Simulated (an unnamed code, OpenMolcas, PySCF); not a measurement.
AlH2F at 16 levels of theory: results, times and hardware

AlH2F (SMILES [F][AlH2]) has 4 atoms, and is taken here as neutral and with spin multiplicity 3, which need not be its ground state. A run at the RPA@PBE/cc-pVTZ level (92 basis functions) took 7.0 s in the unnamed code, on one NVIDIA H100 GPU and 2 threads of an AMD EPYC 7R13 (Zen 3).

Neighbour distances: Al–F 1.64 Å, Al–H 1.53 Å. Single points, run with the unnamed code. Settings: STO-3G (16 functions); unrestricted. Hardware for each run: 1 thread of an Arm Neoverse V1.

Method    Energy (hartree)  Correlation energy (hartree)  Wall time  Notes
BLYP      −338.79062        –                             1.6 s
PBE       −338.59960        –                             1.5 s
r²SCAN    −338.79187        –                             4.5 s
HF        −337.94612        –                             0.22 s
B3LYP     −338.84004        –                             1.6 s
HSE06     −338.63150        –                             1.9 s
PBE0      −338.64040        –                             1.6 s
B2PLYP    −338.57460        –                             1.9 s      6 frozen orbitals
MP2       −337.97598        −0.02987                      0.24 s     6 frozen orbitals
RPA@PBE   −338.07838        −0.18227                      2.4 s      6 frozen orbitals
CCSD(T)   −338.00319        −0.05707                      0.34 s     6 frozen orbitals
CCSDT     −338.00497        −0.05885                      0.66 s     6 frozen orbitals
CCSDT(Q)  −338.00504        −0.05892                      0.83 s     6 frozen orbitals
CCSDTQ    −338.00506        −0.05894                      23 s       6 frozen orbitals
full CI   −338.00504        –                             0.56 s     6 frozen orbitals

No ratio to PBE is drawn for the higher levels, because of different settings or searches for a lower state. CCSDTQ lies 1.87 millihartree below CCSD(T). The T1 diagnostic reaches 0.074, so coupled cluster is less dependable here than usual.

Another geometry was used too. Neighbour distances: Al–F 1.65 Å, Al–H 1.58 Å. Single points, run with the unnamed code. Settings: cc-pVTZ (92 functions); unrestricted. Each run used one NVIDIA H100 GPU and 2 threads of an AMD EPYC 7R13 (Zen 3).

Method   Energy (hartree)  Correlation energy (hartree)  Wall time  Notes
PBE      −343.14808        –                             4.0 s
r²SCAN   −343.31484        –                             4.7 s
PBE0     −343.16205        –                             4.3 s
B2PLYP   −343.19932        –                             3.5 s      6 frozen orbitals
RPA@PBE  −342.96376        −0.58481                      7.0 s      6 frozen orbitals

No ratio to PBE is drawn for the higher levels, because of searches for a lower state.

Neighbour distances: Al–F 1.64 Å, Al–H 1.53 Å. Single points, run with PySCF 2.14.0. Settings: STO-3G (16 functions); unrestricted. Each one ran with 1 thread of an Intel Xeon Platinum 8488C (Sapphire Rapids).

Method   Energy (hartree)  Correlation energy (hartree)  Dipole (D)  Notes
PBE      −338.59960        –                             0.57
r²SCAN   −338.79185        –                             0.55
B3LYP    −338.84004        –                             0.67
B2PLYP   −338.57460        –                             –           6 frozen orbitals
MP2      −337.97598        −0.02987                      –           6 frozen orbitals
CISD     −337.99849        −0.05237                      –           6 frozen orbitals
CCSD(T)  −338.00319        −0.05707                      –           6 frozen orbitals
CCSDT    −338.00497        −0.05885                      –           6 frozen orbitals

CCSDT lies 1.78 millihartree below CCSD(T). The T1 diagnostic reaches 0.074, so coupled cluster is less dependable here than usual.

The geometry is the same as just above. Single points, computed with OpenMolcas 26.06. Settings: STO-3G (16 functions). Hardware for each run: 1 thread of an Arm Neoverse V1.

Method   Energy (hartree)  Dipole (D)  Notes
PBE      −338.59961        0.57        unrestricted
r²SCAN   −338.79184        0.55        unrestricted
HF       −337.94612        4.11        unrestricted
PBE0     −338.64040        0.66        unrestricted
CCSD(T)  −338.00341        –           6 frozen orbitals; restricted open-shell

The RPA@PBE/cc-pVTZ run was launched with:
    dft run in.yaml --threads 2 --pin off --events-out ev --progress --plain --max-ram 24576MiB --backend cuda --devices 0, --max-vram 18GiB

Each time is the wall time of a single run on a host shared with other jobs, which makes it rough. Other jobs may have used the GPU too. The unnamed code was a development build of December 2026, and later builds may differ in speed. Unless noted, its times include a search for a lower state from other starts. The results hold for the settings shown, and need not be converged.
